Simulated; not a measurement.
# C11H14OTi at 12 levels of theory: results, times and hardware

C11H14OTi (SMILES [CH3][Ti]12345678([OH])([CH]9[CH]1[CH]2[CH]3[CH]94)[CH]1[CH]5[CH]6[CH]7[CH]18) has 27 atoms, and is taken here as neutral and with spin multiplicity 1. A run at the CCSD(T)/def2-TZVPP level (632 basis functions) finished in 2.4 min, on one NVIDIA H100 GPU and 11 threads of an AMD EPYC 7R13 (Zen 3). Every run below took under five minutes.

Neighbour distances include: Ti–O 1.86 Å, Ti–C 2.17 to 2.42 Å, C–C 1.40 to 1.42 Å, O–H 0.96 Å. Single points, run with an electronic-structure code. Hardware for each run: one NVIDIA H100 GPU and 11 threads of an AMD EPYC 7R13 (Zen 3).

| Method | Basis | Energy (hartree) | Correlation energy (hartree) | HOMO–LUMO gap (eV) | Dipole (D) | Wall time | Notes |
| --- | --- | --- | --- | --- | --- | --- | --- |
| LDA | def2-TZVPP (632 functions) | −1346.06635 | – | 3.27 | – | 2.6 s |  |
| revPBE-D4 | def2-TZVPP (632 functions) | −1352.40709 | – | 3.37 | – | 2.3 s |  |
| B97M-V | def2-TZVPP (632 functions) | −1352.36661 | – | 3.73 | – | 3.3 s |  |
| r²SCAN-D4 | def2-TZVPP (632 functions) | −1352.26775 | – | 3.64 | 1.79 | 3.0 s | also forces |
| HF | cc-pVTZ-DK (624 functions) | −1352.72137 | – | – | 2.13 | 3.6 s | also forces |
| HSE06-D4 | def2-TZVPP (632 functions) | −1351.74712 | – | 4.65 | – | 2.8 s |  |
| LC-ωPBE | def2-TZVPP (632 functions) | −1352.02046 | – | 10.11 | – | 2.7 s |  |
| PBE0-D4 | def2-TZVPP (632 functions) | −1351.78595 | – | 5.43 | – | 2.3 s |  |
| PBE-QIDH | def2-TZVPP (632 functions) | −1351.58732 | – | – | – | 4.5 s | 17 frozen orbitals |
| MP2 | def2-QZVPP (1197 functions) | −1350.92751 | −2.72528 | – | – | 8.5 s | 17 frozen orbitals |
| RPA@PBE | def2-TZVPP (632 functions) | −1351.96210 | −3.95930 | – | – | 6.0 s | 17 frozen orbitals |
| CCSD(T) | def2-TZVPP (632 functions) | −1350.87581 | −2.70932 | – | – | 2.4 min | 17 frozen orbitals |

No ratio to LDA/def2-TZVPP is drawn for the higher levels, because of different settings or a GPU on a shared host.

The CCSD(T)/def2-TZVPP run was launched with `dft run in.yaml --threads 11 --pin off --events-out ev --progress --plain --max-ram 166912MiB --backend cuda --devices 0, --max-vram 75GiB`.

Times are wall-clock times, each measured once on a shared host, where other jobs can slow it. The program was a development build of December 2026, and later builds may differ in speed. Unless noted, its times include a search for a lower state from other starts. The results hold for the settings shown, and need not be converged.
